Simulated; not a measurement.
How long does CCSD(T) take for C3H9NSi?

C3H9NSi (SMILES CC([SiH3])=CN) has 14 atoms, and is taken here as neutral and with spin multiplicity 1. A run at the CCSD(T)/def2-TZVPP level (292 basis functions) needed 3.6 min, on 4 threads of an Arm Neoverse V2.

Neighbour distances include: Si–C 1.84 Å, C–N 1.37 Å, C–C 1.35 to 1.51 Å, Si–H 1.49 Å. Single points, computed with an electronic-structure code. Hardware for each run: 4 threads of an Arm Neoverse V2.

Method     Basis                       Energy (hartree)  Correlation energy (hartree)  HOMO–LUMO gap (eV)  Dipole (D)  Wall time  Notes
PBE-D4     def2-TZVPP (292 functions)  −463.66183        –                             4.56                2.98        2.6 s      also forces
r²SCAN-D4  def2-TZVPP (292 functions)  −463.90768        –                             4.95                2.99        4.7 s      also forces
B3LYP-D4   def2-TZVPP (292 functions)  −464.08707        –                             6.15                2.87        4.8 s      also forces
PBE0-D4    def2-TZVPP (292 functions)  −463.71201        –                             6.60                –           2.8 s
ωB97X-V    def2-TZVPP (292 functions)  −463.94004        –                             10.83               –           8.0 s
B2PLYP     def2-TZVPP (292 functions)  −463.75823        –                             –                   –           6.0 s      9 frozen orbitals
MP2        def2-QZVPP (568 functions)  −463.20285        −0.90098                      –                   –           28 s       9 frozen orbitals
CCSD(T)    def2-TZVPP (292 functions)  −463.21867        −0.93408                      –                   –           3.6 min    9 frozen orbitals

At the same numerical settings on the same kind of machine, r²SCAN-D4/def2-TZVPP took about 1.8 times as long as PBE-D4/def2-TZVPP, and B3LYP-D4/def2-TZVPP about 1.9 times. No ratio to PBE-D4/def2-TZVPP is drawn for the other higher levels, since the runs differ in settings.

The CCSD(T)/def2-TZVPP run was launched with:
    dft run in.yaml --threads 4 --pin off --events-out ev --progress --plain --max-ram 10444MiB

Each time is the wall time of a single run on a shared host, where other jobs can slow it. The times of the program are those of a development build of December 2026. Unless noted, its times include a search for a lower state from other starts. Results belong to these settings; their convergence is not shown here.
